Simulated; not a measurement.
# The cost of calculations on CHGeSi

CHGeSi has 4 atoms, and is taken here with a charge of +1 and with spin multiplicity 5, which need not be its ground state. A run at the CCSD(T)/cc-pVDZ level (64 basis functions) took 78 s, on 1 thread of an Intel Xeon at 2.5 GHz. Every run below took under five minutes.

Neighbour distances: Ge–Si 2.32 Å, Si–C 1.68 Å, C–H 1.08 Å. Single points, run with an electronic-structure code. Settings: cc-pVDZ (64 functions). Each run used 1 thread of an Intel Xeon at 2.5 GHz.

| Method | Energy (hartree) | Correlation energy (hartree) | Wall time | Notes |
| --- | --- | --- | --- | --- |
| HF | −2402.30232 | – | 21 s | unrestricted |
| CCSD(T) | −2402.54680 | −0.25642 | 78 s | 20 frozen orbitals; restricted open-shell; also forces |

No ratio is drawn from the two times, since the runs differ in settings. A busy host probably lengthened the run of HF.

The CCSD(T) run was launched with `dft run in.yaml --threads 1 --pin off --events-out ev --progress --plain --max-ram 2393MiB`.

Each time is the wall time of a single run on a shared host, where other jobs can slow it. The program was a development build of December 2026, and later builds may differ in speed. Unless noted, its times include a search for a lower state from other starts. The results hold for the settings shown, and need not be converged.
